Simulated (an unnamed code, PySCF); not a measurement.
How long does CCSD(T) take for B2H2Cl2F2?

B2H2Cl2F2 (SMILES F[BH-]1[Cl+][BH-](F)[Cl+]1) has 8 atoms, and is taken here as neutral and with spin multiplicity 1. A run at the CCSD(T)/def2-TZVPP level (236 basis functions) finished in 4.2 min in the unnamed code, on 4 threads of an Arm Neoverse N1.

Neighbour distances: B–Cl 1.98 Å, B–F 1.33 Å, B–H 1.19 Å. Single points, computed with the unnamed code. Each one ran with 4 threads of an Arm Neoverse N1.

Method     Basis                       Energy (hartree)  Correlation energy (hartree)  HOMO–LUMO gap (eV)  Dipole (D)  Wall time  Notes
LDA        def2-TZVPP (236 functions)  −1166.49256       –                             5.97                –           1.8 s
revPBE-D4  def2-TZVPP (236 functions)  −1171.05671       –                             6.20                –           3.1 s
B97M-V     def2-TZVPP (236 functions)  −1171.00141       –                             6.91                –           13 s
r²SCAN-D4  def2-TZVPP (236 functions)  −1171.12083       –                             6.78                0.04        8.0 s      also forces
HSE06-D4   def2-TZVPP (236 functions)  −1170.70745       –                             7.77                –           5.5 s
PBE0-D4    def2-TZVPP (236 functions)  −1170.73460       –                             8.56                –           4.7 s
ωB97X-V    def2-TZVPP (236 functions)  −1171.07583       –                             13.22               –           12 s
PBE-QIDH   def2-TZVPP (236 functions)  −1170.53391       –                             –                   –           8.5 s      14 frozen orbitals
MP2        def2-QZVPP (428 functions)  −1169.93739       −1.20196                      –                   –           28 s       14 frozen orbitals
RPA@PBE    def2-TZVPP (236 functions)  −1170.36325       −1.73903                      –                   –           7.5 s      14 frozen orbitals
CCSD(T)    def2-TZVPP (236 functions)  −1169.88210       −1.18332                      –                   –           4.2 min    14 frozen orbitals

With matching settings and hardware, PBE-QIDH/def2-TZVPP took about 4.7 times as long as LDA/def2-TZVPP, RPA@PBE/def2-TZVPP about 4.2 times and CCSD(T)/def2-TZVPP about 140 times. No ratio to LDA/def2-TZVPP is drawn for r²SCAN-D4/def2-TZVPP or MP2/def2-QZVPP, since the runs differ in settings.

Another geometry was used too. Neighbour distances: B–Cl 1.93 Å, B–F 1.34 Å, B–H 1.17 to 1.18 Å. Single points, run with PySCF 2.14.0. Each one ran with 1 thread of an Intel Xeon at 2.7 GHz.

Method   Basis                     Energy (hartree)  Correlation energy (hartree)  HOMO–LUMO gap (eV)  Dipole (D)  Notes
HF       def2-SVP (102 functions)  −1168.07401       –                             17.29               0.08        also forces
PBE0     def2-SVP (102 functions)  −1170.11210       –                             9.41                0.06        also forces
MP2      pcseg-1 (102 functions)   −1169.22212       −0.81215                      –                   –           14 frozen orbitals; also forces
CCSD(T)  pcseg-1 (102 functions)   −1169.27536       −0.86538                      –                   –           14 frozen orbitals

MP2/pcseg-1 gives 94 % of the correlation energy of CCSD(T)/pcseg-1.

The CCSD(T)/def2-TZVPP run was launched with:
    dft run in.yaml --threads 4 --pin off --events-out ev --progress --plain --max-ram 10444MiB

Each time is the wall time of a single run on a shared host, where other jobs can slow it. The times of the unnamed code are those of a development build of December 2026. Unless noted, its times include a search for a lower state from other starts. Results belong to these settings; their convergence is not shown here.
